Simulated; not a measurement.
How long does HSE06 take for GeBr2?

The system is a crystal of composition GeBr2. A run at the HSE06 level (6 atoms, 2×2×4 k mesh) needed 42 s, on 4 threads of an Arm Neoverse V2. Every run below took under a minute.

Cell: 6 atoms, space group P4_2/mnm, edges of 6.639, 6.639 and 4.065 Å, angles of 90°, 29.86 Å³ per atom. Single points with forces, stress and bands on a path, run with an electronic-structure code. Settings: no spin polarisation. Each run used 4 threads of an Arm Neoverse V2.

Method  Basis        k mesh  Gap (eV)  Pressure (GPa)  Largest force (eV/Å)  Wall time
PBE     PAW, 420 eV  4×4×6   1.32      1.7             0.004                 6.0 s
r²SCAN  PAW, 500 eV  4×4×6   1.50      0.7             0.008                 6.4 s
HF      PAW, 420 eV  2×2×4   7.27      6.0             0.025                 53 s
HSE06   PAW, 420 eV  2×2×4   1.96      1.1             0.073                 42 s
PBE0    PAW, 420 eV  2×2×4   2.63      1.1             0.074                 42 s

With matching settings and hardware, PBE0 took about 0.79 times as long as HF. A ratio under one can come from fewer iterations or a quieter host.

Starting cell: 6 atoms, space group P4_2/mnm, edges of 6.654, 6.654 and 4.087 Å, angles of 90°, 30.16 Å³ per atom. Relaxations of cell and atoms, computed with an electronic-structure code. Settings: a 4×4×6 k mesh; no spin polarisation. Each one ran with 4 threads of an Arm Neoverse V2.

Method        Basis        Relaxed volume (Å³/atom)  Gap (eV)  Wall time  Notes
PBE-D4        PAW, 420 eV  30.11                     1.37      7.6 s      also fields on a grid
r²SCAN+rVV10  PAW, 500 eV  29.86                     1.49      29 s

No cost ratio is given, since the runs differ in settings.

The HSE06 run was launched with:
    dft run input.yaml --threads 4 --pin off --max-ram 5529MiB --backend cpu --events-out ev --progress --plain --runs-dir out

Each time is the wall time of a single run on a host shared with other jobs, which makes it rough. The times of the program are those of a development build of December 2026. Gaps are read on the k mesh, which can miss the band edges. Results belong to these settings; their convergence is not shown here.
